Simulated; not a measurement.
# Timings for CaCu2O3: PBE and r²SCAN

The system is a crystal of composition CaCu2O3. A run at the r²SCAN level (6 atoms, 8×8×10 k mesh) needed 18 s, on 1 thread of an AMD EPYC 9R45 (Zen 5). Every run below took under a minute.

Cell: 6 atoms, space group Cmmm, edges of 6.035, 6.035 and 3.298 Å, angles of 90°, 90° and 141.9°, 12.35 Å³ per atom. Single points with forces and stress, computed with an electronic-structure code. Settings: an 8×8×10 k mesh; no spin polarisation. Each run used 1 thread of an AMD EPYC 9R45 (Zen 5).
- PBE (plane waves to 420 eV with PAW; also bands on a path, DOS, Bader charges and populations): 47 s; no gap, pressure 0.0 GPa, largest force 0.002 eV/Å
- r²SCAN (plane waves to 500 eV with PAW): 18 s; no gap, pressure −4.9 GPa, largest force 0.162 eV/Å

No cost ratio is given, since the runs differ in settings.

The r²SCAN run was launched with `dft run input.yaml --threads 1 --pin off --max-ram 2560MiB --backend cpu --events-out ev --progress --plain --runs-dir out`.

Times are wall-clock times, each measured once on a shared host, where other jobs can slow it. The times of the program are those of a development build of December 2026. Results belong to these settings; their convergence is not shown here.
